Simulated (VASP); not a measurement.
# Timings for MgSb: PBE, r²SCAN and more

The system is a crystal of composition MgSb. A run at the r²SCAN level (2 atoms, 6×6×6 k mesh) needed 1.7 min in VASP, with 1 MPI rank on an AMD EPYC 7R13 (Zen 3).

Cell: 2 atoms, space group R-3m, edges of 4.589 Å, angles of 49.5°, 25.64 Å³ per atom. Single points with forces and stress, computed with VASP 6.6.1. Settings: no spin polarisation.
- LDA (plane waves to 520 eV with PAW (Mg, Sb); 18×18×18 mesh; also fields on a grid): 3.7 min with 1 MPI rank on an AMD EPYC 9R45 (Zen 5); no gap, pressure −3.3 GPa
- PBE (plane waves to 520 eV with PAW (Mg, Sb); 8×8×8 mesh; also fields on a grid): 38 s with 1 MPI rank on an Intel Xeon Platinum 8488C (Sapphire Rapids); no gap, pressure −0.2 GPa
- r²SCAN (plane waves to 660 eV with PAW (Mg, Sb); 6×6×6 mesh): 1.7 min with 1 MPI rank on an AMD EPYC 7R13 (Zen 3); no gap, pressure −1.0 GPa

No ratio to PBE is drawn for r²SCAN, since the runs differ in hardware and settings. The time of r²SCAN includes a first step with PBE, which took 22 s. A busy host probably lengthened the run of r²SCAN.

Each step of the r²SCAN run was launched with `mpirun -np 1 vasp_std > vasp.out`.

Times are wall-clock times, each measured once on a host shared with other jobs, which makes it rough. The results hold for the settings shown, and need not be converged.
